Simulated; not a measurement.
# What r²SCAN and CCSD(T) cost for C3H6GeO3S

C3H6GeO3S (SMILES O=C1OC(S)[CH]([GeH3])O1) has 14 atoms, and is taken here as neutral and with spin multiplicity 1. A run at the CCSD(T)/def2-SVP level (164 basis functions) took 3.8 min, on 2 threads of an Intel Xeon at 2.5 GHz (Skylake/Cascade Lake). Every run below took under five minutes.

Neighbour distances include: Ge–C 2.01 Å, C–S 1.83 Å, C–O 1.19 to 1.44 Å, C–C 1.55 Å. Single points, computed with an electronic-structure code. Each run used 2 threads of an Intel Xeon at 2.5 GHz (Skylake/Cascade Lake).
- MP2 (def2-TZVPP, 360 functions; 20 frozen orbitals): 64 s; energy −2816.33198 hartree, correlation energy −1.60621 hartree
- CCSD(T) (def2-SVP, 164 functions; 20 frozen orbitals): 3.8 min; energy −2815.30573 hartree, correlation energy −1.38898 hartree

No ratio is drawn from the two times, since the runs differ in settings.

Another geometry was used too. Neighbour distances include: Ge–C 2.00 Å, C–S 1.84 Å, C–O 1.18 to 1.43 Å, C–C 1.53 Å. Single point, computed with an electronic-structure code. Settings: def2-SVP (164 functions); no search from other starts. r²SCAN-D4 took 9.0 s on 2 threads of an Intel Xeon at 2.5 GHz (Skylake/Cascade Lake). Result: energy −2817.93623 hartree, HOMO–LUMO gap 5.87 eV.

The CCSD(T)/def2-SVP run was launched with `dft run input.yaml --threads 2 --pin off --max-ram 5220MiB --events-out events.jsonl --progress --plain --runs-dir runs`.

Each time is the wall time of a single run on a shared host, where other jobs can slow it. The times of the program are those of a development build of December 2026. Unless noted, its times include a search for a lower state from other starts. The results hold for the settings shown, and need not be converged.
